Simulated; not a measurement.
What PBE and PBE0 cost for Al17As17H40

Al17As17H40 has 74 atoms, and is taken here as neutral and with spin multiplicity 3, which need not be its ground state. A run at the PBE0-D4/def2-SVP level (1050 basis functions) needed 50 s, on one NVIDIA H100 GPU and 11 threads of an AMD EPYC 7R13 (Zen 3).

Neighbour distances: Al–As 2.42 to 2.58 Å, As–H 1.52 to 1.53 Å, Al–H 1.60 to 1.62 Å. Single points, computed with an electronic-structure code. Settings: unrestricted; density fitting. Each run used one NVIDIA H100 GPU and 11 threads of an AMD EPYC 7R13 (Zen 3).

Method           Basis                      Energy (hartree)  Wall time  Notes
BLYP-D3(BJ)-ATM  6-31G* (930 functions)     −42152.13172      68 s
PBE-D4           def2-SVP (1050 functions)  −42142.32843      20 s       no search from other starts; started from an earlier run
PBE0-D4          def2-SVP (1050 functions)  −42143.91709      50 s       no search from other starts

No ratio to PBE-D4/def2-SVP is drawn for PBE0-D4/def2-SVP, since the runs differ in settings.

The PBE0-D4/def2-SVP run was launched with:
    dft run in.yaml --threads 11 --pin off --events-out ev --progress --plain --max-ram 174080MiB --backend cuda --devices 0, --max-vram 75GiB

Times are wall-clock times, each measured once on a shared host, where other jobs can slow it. The program was a development build of December 2026, and later builds may differ in speed. Unless noted, its times include a search for a lower state from other starts. Results belong to these settings; their convergence is not shown here.
